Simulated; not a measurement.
How long does CCSD(T) take for C3H6GaNS?

C3H6GaNS (SMILES [CH3][Ga]([SH])[CH2]C#N) has 12 atoms, and is taken here as neutral and with spin multiplicity 1. A run at the CCSD(T)/def2-SVP level (136 basis functions) took 22 s, on 2 threads of an Intel Xeon Platinum 8375C (Ice Lake).

Neighbour distances include: Ga–S 2.21 Å, Ga–C 1.97 to 2.03 Å, C–N 1.16 Å, C–C 1.45 Å. Single points, computed with an electronic-structure code. Each one ran with 2 threads of an Intel Xeon Platinum 8375C (Ice Lake).

Method   Basis                       Energy (hartree)  Correlation energy (hartree)  Wall time  Notes
MP2      def2-TZVPP (298 functions)  −2493.53933       −1.09005                      9.6 s      18 frozen orbitals
CCSD(T)  def2-SVP (136 functions)    −2492.84664       −0.97881                      22 s       18 frozen orbitals

No ratio is drawn from the two times, since the runs differ in settings.

Another geometry was used too. Neighbour distances include: Ga–S 2.23 Å, Ga–C 2.04 to 2.11 Å, C–N 1.15 Å, C–C 1.42 Å. Single point, run with an electronic-structure code. Settings: def2-SVP (136 functions); no search from other starts. r²SCAN-D4 took 2.2 s on 2 threads of an Intel Xeon Platinum 8375C (Ice Lake). Result: energy −2495.12363 hartree, HOMO–LUMO gap 4.98 eV.

The CCSD(T)/def2-SVP run was launched with:
    dft run input.yaml --threads 2 --pin off --max-ram 5220MiB --events-out events.jsonl --progress --plain --runs-dir runs

Times are wall-clock times, each measured once on a host shared with other jobs, which makes it rough. The program was a development build of December 2026, and later builds may differ in speed. Unless noted, its times include a search for a lower state from other starts. Results belong to these settings; their convergence is not shown here.
